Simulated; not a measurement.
# How long does CCSD(T) take for C3H2S?

C3H2S (SMILES C=C=C=S) has 6 atoms, and is taken here as neutral and with spin multiplicity 1. A run at the CCSD(T)/def2-TZVPP level (163 basis functions) needed 24 s, on 2 threads of an Arm Neoverse V1. Every run below took under a minute.

Neighbour distances: C–S 1.56 Å, C–C 1.27 to 1.31 Å, C–H 1.09 Å. Single points, computed with an electronic-structure code. Each run used 2 threads of an Arm Neoverse V1.

| Method | Basis | Energy (hartree) | Correlation energy (hartree) | HOMO–LUMO gap (eV) | Dipole (D) | Wall time | Notes |
| --- | --- | --- | --- | --- | --- | --- | --- |
| BLYP-D4 | def2-TZVPP (163 functions) | −513.65837 | – | 1.24 | – | 1.9 s |  |
| revPBE-D4 | def2-TZVPP (163 functions) | −513.59870 | – | 1.24 | – | 1.8 s |  |
| B97M-V | def2-TZVPP (163 functions) | −513.58505 | – | 1.58 | – | 5.5 s |  |
| r²SCAN-D4 | def2-TZVPP (163 functions) | −513.58426 | – | 1.44 | 2.22 | 4.5 s | also forces |
| HSE06-D4 | def2-TZVPP (163 functions) | −513.38308 | – | 2.30 | – | 2.2 s |  |
| PBE0-D4 | def2-TZVPP (163 functions) | −513.39643 | – | 3.06 | – | 1.9 s |  |
| r²SCAN0-D4 | def2-TZVPP (163 functions) | −513.55641 | – | 3.19 | – | 3.5 s |  |
| PBE-QIDH | def2-TZVPP (163 functions) | −513.27781 | – | – | – | 3.7 s | 8 frozen orbitals |
| MP2 | def2-QZVPP (301 functions) | −512.93861 | −0.66955 | – | – | 12 s | 8 frozen orbitals |
| RPA@PBE | def2-TZVPP (163 functions) | −513.22355 | −1.01429 | – | – | 4.2 s | 8 frozen orbitals |
| CCSD(T) | def2-TZVPP (163 functions) | −512.94193 | −0.68841 | – | – | 24 s | 8 frozen orbitals |

At the same numerical settings on the same kind of machine, PBE-QIDH/def2-TZVPP took about 2.0 times as long as BLYP-D4/def2-TZVPP, RPA@PBE/def2-TZVPP about 2.2 times and CCSD(T)/def2-TZVPP about 13 times. No ratio to BLYP-D4/def2-TZVPP is drawn for r²SCAN-D4/def2-TZVPP or MP2/def2-QZVPP, since the runs differ in settings.

The CCSD(T)/def2-TZVPP run was launched with `dft run in.yaml --threads 2 --pin off --events-out ev --progress --plain --max-ram 4352MiB`.

Times are wall-clock times, each measured once on a shared host, where other jobs can slow it. The program was a development build of December 2026, and later builds may differ in speed. Unless noted, its times include a search for a lower state from other starts. Results belong to these settings; their convergence is not shown here.
